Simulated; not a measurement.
What PBEsol and r²SCAN cost for Cu6InAl

The system is a crystal of composition Cu6InAl. A relaxation of cell and atoms at the r²SCAN level (16 atoms, 8×8×8 k mesh) finished in 13 min, on 2 threads of an Arm Neoverse V2.

Starting cell: 16 atoms, space group P4/mmm, edges of 6.453 Å, angles of 109.5°, 12.93 Å³ per atom. Relaxation of cell and atoms, computed with an electronic-structure code. Settings: plane waves to 500 eV with PAW; an 8×8×8 k mesh; no spin polarisation. r²SCAN took 13 min on 2 threads of an Arm Neoverse V2. Result: relaxed volume 12.96 Å³/atom, no gap.

Starting cell: 16 atoms, space group P4/mmm, edges of 6.428 Å, angles of 109.5°, 12.78 Å³ per atom. Relaxation of cell and atoms, computed with an electronic-structure code. Settings: plane waves to 420 eV with PAW; an 8×8×8 k mesh; no spin polarisation. PBEsol took 15 min on 2 threads of an Intel Xeon at 2.5 GHz (Skylake/Cascade Lake). Result: relaxed volume 12.81 Å³/atom, no gap.

The r²SCAN run was launched with:
    dft run input.yaml --threads 2 --pin off --max-ram 5120MiB --backend cpu --events-out ev --progress --plain --runs-dir out

Each time is the wall time of a single run on a shared host, where other jobs can slow it. The times of the program are those of a development build of December 2026. Results belong to these settings; their convergence is not shown here.
